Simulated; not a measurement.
# The cost of calculations on B10

B10 has 10 atoms, and is taken here with a charge of +1 and with spin multiplicity 2. A run at the PBE0-D4/def2-TZVP level (310 basis functions) needed 29 s, on 4 threads of an Arm Neoverse V2. Every run below took under a minute.

Neighbour distances: B–B 1.55 to 1.99 Å. Single points, run with an electronic-structure code. Settings: def2-TZVP (310 functions); unrestricted; no search from other starts. Each run used 4 threads of an Arm Neoverse V2.

| Method | Energy (hartree) | Wall time | Notes |
| --- | --- | --- | --- |
| PBE-D4 | −247.57739 | 7.5 s | started from an earlier run |
| r²SCAN-D4 | −247.79465 | 39 s | started from an earlier run |
| PBE0-D4 | −247.60341 | 29 s |  |

No ratio to PBE-D4 is drawn for r²SCAN-D4 or PBE0-D4, because of different settings or a start from an earlier run.

The PBE0-D4 run was launched with `dft run in.yaml --threads 4 --pin off --events-out ev --progress --plain --max-ram 6963MiB`.

Times are wall-clock times, each measured once on a shared host, where other jobs can slow it. The times of the program are those of a development build of December 2026. Results belong to these settings; their convergence is not shown here.
